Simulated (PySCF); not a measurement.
# How long does CCSD(T) take for C3H10BF?

C3H10BF has 15 atoms, and is taken here as neutral and with spin multiplicity 1. A run at the CCSD(T)/def2-TZVP level (215 basis functions) finished in 9.4 min in PySCF, on 2 threads of an Intel Xeon 6975P-C (Granite Rapids). Every run below took under ten minutes.

Neighbour distances: B–C 1.56 to 1.58 Å, F–H 0.93 Å, C–H 1.09 to 1.10 Å. No bond of normal length joins C3H9B and HF, which come within 2.04 Å. Single points, run with PySCF 2.14.0. Settings: density fitting. Each one ran with 2 threads of an Intel Xeon 6975P-C (Granite Rapids).

| Method | Basis | Energy (hartree) | Correlation energy (hartree) | HOMO–LUMO gap (eV) | Dipole (D) | Wall time | Notes |
| --- | --- | --- | --- | --- | --- | --- | --- |
| PBE-D4 | def2-TZVPP (295 functions) | −244.83797 | – | 5.97 | 2.18 | 17 s |  |
| SVWN5 | def2-TZVPP (295 functions) | −243.06343 | – | 5.81 | 2.28 | 13 s |  |
| r²SCAN-D4 | def2-TZVPP (295 functions) | −245.01401 | – | 6.67 | 2.22 | 32 s |  |
| B3LYP-D4 | def2-TZVPP (295 functions) | −245.18301 | – | 7.99 | 2.21 | 13 s |  |
| PBE0-D4 | def2-TZVPP (295 functions) | −244.87206 | – | 8.40 | 2.23 | 15 s |  |
| ωB97M-V | def2-TZVPP (295 functions) | −245.02607 | – | 12.76 | 2.20 | 98 s |  |
| PBE-QIDH | def2-TZVPP (295 functions) | −244.83607 | – | – | – | 15 s | 5 frozen orbitals |
| MP2 | def2-TZVPP (295 functions) | −244.57857 | −0.91439 | – | – | 3.6 s | 5 frozen orbitals |
| CCSD(T) | def2-TZVP (215 functions) | −244.63497 | −0.97563 | – | – | 9.4 min | 5 frozen orbitals |

At the same numerical settings on the same kind of machine, r²SCAN-D4/def2-TZVPP took about 1.8 times as long as PBE-D4/def2-TZVPP, PBE0-D4/def2-TZVPP about 0.86 times and MP2/def2-TZVPP about 0.21 times. A ratio under one can come from fewer iterations or a quieter host. No ratio to PBE-D4/def2-TZVPP is drawn for ωB97M-V/def2-TZVPP, PBE-QIDH/def2-TZVPP or CCSD(T)/def2-TZVP, because of different settings or possibly different loads on the hosts.

The CCSD(T)/def2-TZVP run was launched with `python input.py`.

Each time is the wall time of a single run on a host shared with other jobs, which makes it rough. The results hold for the settings shown, and need not be converged.
